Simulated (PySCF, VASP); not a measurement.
What G₀W₀@PBE0 cost for GaH2OF3

The system is GaH2OF3 in a periodic box. A run at the G₀W₀@PBE0 level (7 atoms, 1×1×1 k mesh) finished in 54 s in PySCF, on 2 threads of an Intel Xeon at 2.7 GHz, building on an earlier run.

Cell: 7 atoms, edges of 12.000, 13.000 and 12.000 Å, angles of 90°. Single points, run with PySCF 2.14.0. Settings: Gaussian basis 6-31g* (all-electron); a 1×1×1 k mesh; no spin polarisation; integrals read from an earlier run. Each one ran with 2 threads of an Intel Xeon at 2.7 GHz.

Method     Gap (eV)  Correlation energy (eV/atom)  Wall time  Notes
RPA@PBE    –         −5.169                        52 s       13 frozen bands; time includes a second solve with a finite-size correction
G₀W₀@PBE0  14.28     –                             54 s       13 frozen bands

No ratio is drawn from the two times, because of a start from an earlier run. The 14.28 eV of G₀W₀@PBE0 is a quasiparticle gap; its starting point has 9.43 eV.

The cell is the same as above. Single points with forces and stress, run with VASP 6.6.1. Settings: a 1×1×1 k mesh; no spin polarisation. Each run used 1 MPI rank on an Intel Xeon 6975P-C (Granite Rapids).

Method        Basis                              Gap (eV)  Largest force (eV/Å)  Notes
PBE           PAW (F, Ga_d, H, O), 520 eV        6.32      0.579
B3LYP-D3(BJ)  PAW (F_h, Ga_h, H_h, O_h), 900 eV  8.64      0.204                 PRECFOCK = Fast

The G₀W₀@PBE0 run was launched with:
    OMP_NUM_THREADS=2 python -u run.py > log

Each time is the wall time of a single run on a host shared with other jobs, which makes it rough. Gaps lie between the cell's highest filled and lowest empty level on the k mesh. Results belong to these settings; their convergence is not shown here.
